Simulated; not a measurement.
# How long does PBE0 take for C8H21N3Si?

C8H21N3Si has 33 atoms, and is taken here as neutral and with spin multiplicity 3, which need not be its ground state. A run at the PBE0-D4/def2-SVP level (277 basis functions) took 50 s, on 4 threads of an Arm Neoverse V1. Every run below took under a minute.

Neighbour distances include: Si–N 1.75 Å, Si–C 1.88 Å, C–N 1.45 Å, C–C 1.35 Å. Single points, computed with an electronic-structure code. Settings: def2-SVP (277 functions); unrestricted; no search from other starts. Each run used 4 threads of an Arm Neoverse V1.
- PBE-D4 (started from an earlier run): 23 s; energy −769.91223 hartree
- r²SCAN-D4 (started from an earlier run): 33 s; energy −770.37230 hartree
- PBE0-D4: 50 s; energy −770.01292 hartree

No ratio to PBE-D4 is drawn for r²SCAN-D4 or PBE0-D4, because of different settings or a start from an earlier run.

The PBE0-D4 run was launched with `dft run in.yaml --threads 4 --pin off --events-out ev --progress --plain --max-ram 6963MiB`.

Each time is the wall time of a single run on a shared host, where other jobs can slow it. The times of the program are those of a development build of December 2026. The results hold for the settings shown, and need not be converged.
